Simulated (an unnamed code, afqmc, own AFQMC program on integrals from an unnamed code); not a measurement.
Timings for GeSiH: PBE, CCSD(T) and more

GeSiH has 3 atoms, and is taken here with a charge of +1 and with spin multiplicity 1. A run at the CCSD(T)/def2-QZVPP level (189 basis functions) needed 84 s in the unnamed code, on 1 thread of an Arm Neoverse V2. Every run below took under five minutes.

Neighbour distances: Ge–Si 2.30 Å, Ge–H 1.82 Å, Si–H 1.67 Å. Single points, run with the unnamed code.

Method    Basis                       Energy (hartree)  Correlation energy (hartree)  Wall time  Hardware                                           Notes
PBE       cc-pVDZ (50 functions)      −2366.22916       –                             13 s       1 thread, Arm Neoverse V1                          unrestricted
B97M-V    cc-pVDZ (50 functions)      −2366.22021       –                             52 s       1 thread, Arm Neoverse V1                          unrestricted
r²SCAN    cc-pVDZ (50 functions)      −2366.64554       –                             32 s       1 thread, Arm Neoverse V1                          unrestricted
HF        cc-pVDZ (50 functions)      −2364.51056       –                             3.5 s      1 thread, Arm Neoverse V1                          unrestricted
B3LYP     cc-pVDZ (50 functions)      −2366.75450       –                             14 s       1 thread, Arm Neoverse V1                          unrestricted
PBE0      cc-pVDZ (50 functions)      −2366.30290       –                             20 s       1 thread, Arm Neoverse V1                          unrestricted
ωB97M-V   cc-pVDZ (50 functions)      −2366.55276       –                             47 s       1 thread, Arm Neoverse V1                          unrestricted
B2PLYP    cc-pVDZ (50 functions)      −2366.14496       –                             9.0 s      1 thread, Arm Neoverse V1                          19 frozen orbitals; unrestricted
RPA@PBE   cc-pVDZ (50 functions)      −2364.74969       −0.27048                      20 s       1 thread, Arm Neoverse V1                          19 frozen orbitals; unrestricted
CCSD(T)   cc-pVDZ (50 functions)      −2364.65727       −0.17420                      1.9 s      1 thread, Arm Neoverse V1                          19 frozen orbitals
CCSD(T)   def2-TZVPP (104 functions)  −2364.72523       −0.20386                      5.5 s      1 × NVIDIA H100 + 1 thread, AMD EPYC 7R13 (Zen 3)  19 frozen orbitals
CCSD(T)   def2-QZVPP (189 functions)  −2364.78416       −0.21260                      84 s       1 thread, Arm Neoverse V2                          19 frozen orbitals
CCSDT(Q)  cc-pVDZ (50 functions)      −2364.66067       −0.17760                      4.9 s      1 thread, Arm Neoverse V1                          19 frozen orbitals

On like hardware and at like settings, CCSDT(Q)/cc-pVDZ took about 2.6 times as long as CCSD(T)/cc-pVDZ. ⟨S²⟩ of the unrestricted determinant reaches 1.09, against 0.00 for a pure spin state. CCSDT(Q)/cc-pVDZ lies 3.40 millihartree below CCSD(T)/cc-pVDZ.

The geometry is the same as above. Single point, run with afqmc (an in-house AFQMC program). Settings: cc-pVDZ (50 functions); 8 correlated electrons; integrals made beforehand. AFQMC/CISD (phaseless, with the CISD trial state; statistical error 0.16 millihartree) result: energy −2364.65833 hartree.

The CCSD(T)/def2-QZVPP run was launched with:
    dft run in.yaml --threads 1 --pin off --events-out ev --progress --plain --max-ram 2393MiB

Times are wall-clock times, each measured once on a host shared with other jobs, which makes it rough. Other jobs may have used the GPU too. The unnamed code was a development build of December 2026, and later builds may differ in speed. Unless noted, its times include a search for a lower state from other starts. The results hold for the settings shown, and need not be converged.
